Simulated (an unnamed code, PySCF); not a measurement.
# The cost of calculations on C4H8N2

C4H8N2 (SMILES C=NN=C(C)C) has 14 atoms, and is taken here as neutral and with spin multiplicity 1.

Neighbour distances: N–N 1.29 Å, C–N 1.26 Å, C–C 1.50 Å, C–H 1.08 to 1.09 Å. Single points, run with the unnamed code. Hardware for each run: 2 threads of an Intel Xeon at 2.7 GHz.

| Method | Basis | Energy (hartree) | Wall time | Notes |
| --- | --- | --- | --- | --- |
| r²SCAN-D4 | def2-SVP (124 functions) | −266.32617 | 1.9 s | no search from other starts |
| HF | STO-3G (38 functions) | −261.65493 | 0.37 s |  |

No cost ratio is given, since the runs differ in settings.

Neighbour distances: N–N 1.29 Å, C–N 1.26 Å, C–C 1.50 Å, C–H 1.08 to 1.09 Å. NMR calculation with field gradients, run with PySCF 2.14.0 (with in-house routines). Settings: pcSseg-1 (142 functions); density fitting; PBE0. Result: mean C shielding 113.2 ppm, mean H shielding 28.82 ppm, HOMO–LUMO gap 6.62 eV.

The r²SCAN-D4/def2-SVP run was launched with `dft run input.yaml --threads 2 --pin off --max-ram 4350MiB --events-out events.jsonl --progress --plain --runs-dir runs`.

Times are wall-clock times, each measured once on a host shared with other jobs, which makes it rough. The times of the unnamed code are those of a development build of December 2026. Unless noted, its times include a search for a lower state from other starts. The results hold for the settings shown, and need not be converged.
